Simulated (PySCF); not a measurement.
# C5H9BO3: results and run times by method

C5H9BO3 (SMILES OB(O)C12CCCC1O2) has 18 atoms, and is taken here as neutral and with spin multiplicity 1. An NMR calculation at the PBE0/pcSseg-1 level (198 basis functions) needed 32 s in PySCF, on 1 thread of an AMD EPYC 7B13 (Zen 3). Every run below took under a minute.

Neighbour distances include: C–O 1.39 to 1.43 Å, B–O 1.35 to 1.36 Å, C–C 1.48 to 1.53 Å, B–C 1.59 Å. NMR calculations, computed with PySCF 2.14.0 (with in-house routines). Settings: pcSseg-1 (198 functions); density fitting. Hardware for each run: 1 thread of an AMD EPYC 7B13 (Zen 3).

| Method | Mean C shielding (ppm) | Mean H shielding (ppm) | HOMO–LUMO gap (eV) | Wall time | Notes |
| --- | --- | --- | --- | --- | --- |
| PBE0 | 147.0 | 29.24 | 8.66 | 32 s | also field gradients |
| ωB97X | 151.1 | 29.19 | 13.42 | 44 s | continuum solvent, acetone |

No cost ratio is given, since the runs differ in settings.

Times are wall-clock times, each measured once on a host shared with other jobs, which makes it rough. Results belong to these settings; their convergence is not shown here.
